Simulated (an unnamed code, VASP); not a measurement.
# What r²SCAN cost for Ti2FeCu

The system is a crystal of composition Ti2FeCu. A run at the r²SCAN level (4 atoms, 14×14×6 k mesh) finished in 4.0 min in the unnamed code, on 1 thread of an Arm Neoverse V1.

Cell: 4 atoms, space group P4/mmm, edges of 2.956, 2.956 and 6.278 Å, angles of 90°, 13.71 Å³ per atom. Single point with forces, stress and populations, computed with VASP 6.6.1. Settings: plane waves to 600 eV with PAW (Cu, Fe, Ti_sv); a 6×6×4 k mesh; spin-polarised; PBE with 1 MPI rank on an AMD EPYC 7R43 (Zen 3). Result: no gap, pressure 0.4 GPa, largest force 0.019 eV/Å, net moment 0.10 μB.

The cell is the same as above. Single point with forces, stress and analysis of states, run with the unnamed code. Settings: plane waves to 500 eV with PAW; a 14×14×6 k mesh; no spin polarisation. r²SCAN took 4.0 min on 1 thread of an Arm Neoverse V1. Result: no gap, pressure −3.0 GPa, largest force 0.024 eV/Å.

The r²SCAN run was launched with `dft run input.yaml --threads 1 --pin off --max-ram 3072MiB --backend cpu --events-out ev --progress --plain --runs-dir out`.

Each time is the wall time of a single run on a shared host, where other jobs can slow it. The times of the unnamed code are those of a development build of December 2026. Results belong to these settings; their convergence is not shown here.
